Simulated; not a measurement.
# What PBE and PBE0 cost for C15H9O

C15H9O has 25 atoms, and is taken here with a charge of +2 and with spin multiplicity 2. A run at the PBE0-D4/def2-SVP level (269 basis functions) finished in 15 s, on 4 threads of an Intel Xeon 6975P-C (Granite Rapids), building on an earlier run. Every run below took under a minute.

Neighbour distances: C–O 1.33 Å, C–C 1.40 to 1.44 Å, C–H 1.10 Å. Single points, computed with an electronic-structure code. Settings: def2-SVP (269 functions); unrestricted; no search from other starts; started from an earlier run. Hardware for each run: 4 threads of an Intel Xeon 6975P-C (Granite Rapids).

| Method | Energy (hartree) | Wall time |
| --- | --- | --- |
| PBE-D4 | −650.36819 | 5.5 s |
| PBE0-D4 | −650.39951 | 15 s |

No ratio is drawn from the two times, because of a start from an earlier run.

The PBE0-D4 run was launched with `dft run in.yaml --threads 4 --pin off --events-out ev --progress --plain --max-ram 6963MiB`.

Each time is the wall time of a single run on a shared host, where other jobs can slow it. The program was a development build of December 2026, and later builds may differ in speed. The results hold for the settings shown, and need not be converged.
